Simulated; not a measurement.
How long does CCSD(T) take for Pd2H4?

Pd2H4 has 6 atoms, and is taken here as neutral and with spin multiplicity 1. A run at the CCSD(T)/def2-TZVPP level (168 basis functions) took 1.7 min, on 4 threads of an Arm Neoverse V1, building on an earlier run. Every run below took under five minutes.

Neighbour distances: Pd–Pd 2.72 Å, Pd–H 1.64 to 1.79 Å. Single points, computed with an electronic-structure code. Settings: core potential. Hardware for each run: 4 threads of an Arm Neoverse V1.

Method      Basis                       Energy (hartree)  Correlation energy (hartree)  HOMO–LUMO gap (eV)  Dipole (D)  Wall time  Notes
PBE-D4      def2-TZVP (104 functions)   −258.26189        –                             2.15                0.50        1.1 s      no search from other starts; started from an earlier run; also forces
r²SCAN-D4   def2-TZVP (104 functions)   −258.30619        –                             2.51                –           2.2 s      no search from other starts; started from an earlier run
HF          def2-SVP (82 functions)     −256.25978        –                             –                   0.71        1.0 s      also forces
HSE06-D4    def2-TZVP (104 functions)   −258.18479        –                             3.55                –           1.2 s      no search from other starts; started from an earlier run
r²SCAN0-D4  def2-TZVP (104 functions)   −258.19621        –                             4.55                –           2.2 s      no search from other starts; started from an earlier run
ωB97X-V     def2-TZVP (104 functions)   −258.12533        –                             8.30                –           4.1 s      no search from other starts; started from an earlier run
MP2         def2-TZVP (104 functions)   −257.44719        −1.12430                      –                   –           0.75 s     no frozen orbitals; no search from other starts; started from an earlier run
RPA@PBE     def2-TZVP (104 functions)   −257.73458        −1.45536                      –                   –           1.9 s      no frozen orbitals; no search from other starts; started from an earlier run
CCSD(T)     def2-TZVPD (116 functions)  −257.40562        −1.08189                      –                   –           26 s       no frozen orbitals; no search from other starts; started from an earlier run
CCSD(T)     def2-TZVPP (168 functions)  −257.78770        −1.46053                      –                   –           1.7 min    no frozen orbitals; no search from other starts; started from an earlier run

No ratio to PBE-D4/def2-TZVP is drawn for the higher levels, since the runs differ in settings.

The CCSD(T)/def2-TZVPP run was launched with:
    dft run in.yaml --threads 4 --pin off --events-out ev --progress --plain --max-ram 3916MiB

Each time is the wall time of a single run on a host shared with other jobs, which makes it rough. The program was a development build of December 2026, and later builds may differ in speed. Unless noted, its times include a search for a lower state from other starts. Results belong to these settings; their convergence is not shown here.
